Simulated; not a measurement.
# What LDA and CCSD(T) cost for ZrS4

ZrS4 has 5 atoms, and is taken here as neutral and with spin multiplicity 1. A run at the CCSD(T)/def2-TZVPP level (224 basis functions) finished in 2.3 min, on 4 threads of an Arm Neoverse V2, building on an earlier run. Every run below took under five minutes.

Neighbour distances: Zr–S 2.21 to 2.53 Å, S–S 1.95 to 2.48 Å. Single points, run with an electronic-structure code. Settings: no search from other starts. Each run used 4 threads of an Arm Neoverse V2.

| Method | Basis | Energy (hartree) | Correlation energy (hartree) | HOMO–LUMO gap (eV) | Wall time | Notes |
| --- | --- | --- | --- | --- | --- | --- |
| LDA | def2-TZVP (188 functions) | −1634.41307 | – | 0.93 | 1.1 s | core potential; started from an earlier run |
| revPBE-D4 | def2-TZVP (188 functions) | −1639.74772 | – | 0.99 | 1.9 s | core potential; started from an earlier run |
| r²SCAN-D4 | def2-TZVP (188 functions) | −1639.88269 | – | 1.14 | 5.5 s | core potential; started from an earlier run |
| HF | STO-3G (63 functions) | −5075.99078 | – | 7.75 | 0.40 s |  |
| PBE0-D4 | def2-TZVP (188 functions) | −1639.39543 | – | 2.65 | 4.0 s | core potential; started from an earlier run |
| B2PLYP | def2-TZVP (188 functions) | −1639.35584 | – | – | 5.5 s | 20 frozen orbitals; core potential; started from an earlier run |
| MP2 | def2-TZVP (188 functions) | −1637.75004 | −1.01696 | – | 2.5 s | 20 frozen orbitals; core potential; started from an earlier run |
| CCSD(T) | def2-TZVPP (224 functions) | −1637.89214 | −1.15565 | – | 2.3 min | 20 frozen orbitals; core potential; started from an earlier run |

No ratio to LDA/def2-TZVP is drawn for the higher levels, because of different settings or a start from an earlier run.

The CCSD(T)/def2-TZVPP run was launched with `dft run in.yaml --threads 4 --pin off --events-out ev --progress --plain --max-ram 4787MiB`.

Times are wall-clock times, each measured once on a host shared with other jobs, which makes it rough. The program was a development build of December 2026, and later builds may differ in speed. The results hold for the settings shown, and need not be converged.
